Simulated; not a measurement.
# C4H7P: results and run times by method

C4H7P (SMILES C=PC1CC1) has 12 atoms, and is taken here as neutral and with spin multiplicity 1. A run at the r²SCAN-D4/def2-SVP level (109 basis functions) took 1.9 s, on 2 threads of an Arm Neoverse V2.

Neighbour distances: C–P 1.66 to 1.84 Å, C–C 1.49 to 1.51 Å, C–H 1.08 Å. Single points, run with an electronic-structure code. Hardware for each run: 2 threads of an Arm Neoverse V2.

| Method | Basis | Energy (hartree) | Wall time | Notes |
| --- | --- | --- | --- | --- |
| r²SCAN-D4 | def2-SVP (109 functions) | −497.57967 | 1.9 s | no search from other starts |
| HF | STO-3G (36 functions) | −490.52120 | 0.14 s |  |

No ratio is drawn from the two times, since the runs differ in settings.

The r²SCAN-D4/def2-SVP run was launched with `dft run input.yaml --threads 2 --pin off --max-ram 4350MiB --events-out events.jsonl --progress --plain --runs-dir runs`.

Each time is the wall time of a single run on a shared host, where other jobs can slow it. The program was a development build of December 2026, and later builds may differ in speed. Unless noted, its times include a search for a lower state from other starts. Results belong to these settings; their convergence is not shown here.
